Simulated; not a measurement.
# In11As12H32: results and run times by method

In11As12H32 has 55 atoms, and is taken here with a charge of +1 and with spin multiplicity 3, which need not be its ground state. A run at the PBE0-D4/def2-TZVP level (1318 basis functions) took 1.8 min, on one NVIDIA H100 GPU and 11 threads of an AMD EPYC 7R13 (Zen 3).

Neighbour distances: In–As 2.60 to 2.77 Å, In–H 1.71 to 1.74 Å, As–H 1.51 to 1.52 Å. Single points, run with an electronic-structure code. Settings: def2-TZVP (1318 functions); unrestricted; no search from other starts; density fitting; core potential. Each one ran with one NVIDIA H100 GPU and 11 threads of an AMD EPYC 7R13 (Zen 3).
- PBE-D4 (started from an earlier run): 30 s; energy −28937.46923 hartree
- PBE0-D4: 1.8 min; energy −28938.26364 hartree

No ratio is drawn from the two times, since the runs differ in settings.

The PBE0-D4 run was launched with `dft run in.yaml --threads 11 --pin off --events-out ev --progress --plain --max-ram 174080MiB --backend cuda --devices 0, --max-vram 75GiB`.

Each time is the wall time of a single run on a host shared with other jobs, which makes it rough. The times of the program are those of a development build of December 2026. Results belong to these settings; their convergence is not shown here.
